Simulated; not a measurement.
# The cost of calculations on Ca2NCl

The system is a crystal of composition Ca2NCl. A run at the r²SCAN level (4 atoms, 8×8×8 k mesh) needed 41 s, on 1 thread of an Arm Neoverse V2.

Cell: 4 atoms, space group R-3m, edges of 6.906 Å, angles of 30.7°, 19.05 Å³ per atom. Single points with forces and stress, run with an electronic-structure code. Settings: no spin polarisation.

| Method | Basis | k mesh | Gap (eV) | Pressure (GPa) | Largest force (eV/Å) | Wall time | Hardware | Notes |
| --- | --- | --- | --- | --- | --- | --- | --- | --- |
| PBE | PAW, 420 eV | 6×6×6 | 2.34 | 0.8 | 0.053 | 1.3 s | 1 thread, AMD EPYC 9R14 (Zen 4) |  |
| r²SCAN | PAW with unfrozen cores, 260 eV | 8×8×8 | 2.70 | −0.5 | 0.074 | 41 s | 1 thread, Arm Neoverse V2 | also bands on a path and field gradients |

No ratio is drawn from the two times, since the runs differ in hardware and settings.

The r²SCAN run was launched with `dft run input.yaml --threads 1 --pin off --max-ram 4096MiB --backend cpu --events-out ev --progress --plain --runs-dir out`.

Times are wall-clock times, each measured once on a host shared with other jobs, which makes it rough. The times of the program are those of a development build of December 2026. Gaps are read on the k mesh, which can miss the band edges. Results belong to these settings; their convergence is not shown here.
